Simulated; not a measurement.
# The cost of calculations on In3

The system is a slab of composition In3. A run at the r²SCAN level (3 atoms, 9×9×1 k mesh) needed 13 s, on 4 threads of an Arm Neoverse V1. Every run below took under a minute.

Cell: 3 atoms, edges of 3.335, 3.335 and 20.509 Å, angles of 90°, 90° and 120°. Single points with forces, computed with an electronic-structure code. Settings: a 9×9×1 k mesh; no spin polarisation. Hardware for each run: 4 threads of an Arm Neoverse V1.

| Method | Basis | Gap (eV) | Largest force (eV/Å) | Wall time | Notes |
| --- | --- | --- | --- | --- | --- |
| PBE | all-electron LAPW | none | 0.060 | 4.9 s | also stress |
| PBEsol | all-electron LAPW | none | 0.111 | 4.8 s | also stress |
| r²SCAN | PAW, 500 eV | none | 0.024 | 13 s | also bands on a path, fields on a grid and band characters |

No ratio to PBE is drawn for r²SCAN, since the runs differ in settings.

The r²SCAN run was launched with `dft run input.yaml --threads 4 --pin off --max-ram 11264MiB --backend cpu --events-out ev --progress --plain --runs-dir out`.

Times are wall-clock times, each measured once on a host shared with other jobs, which makes it rough. The times of the program are those of a development build of December 2026. The results hold for the settings shown, and need not be converged.
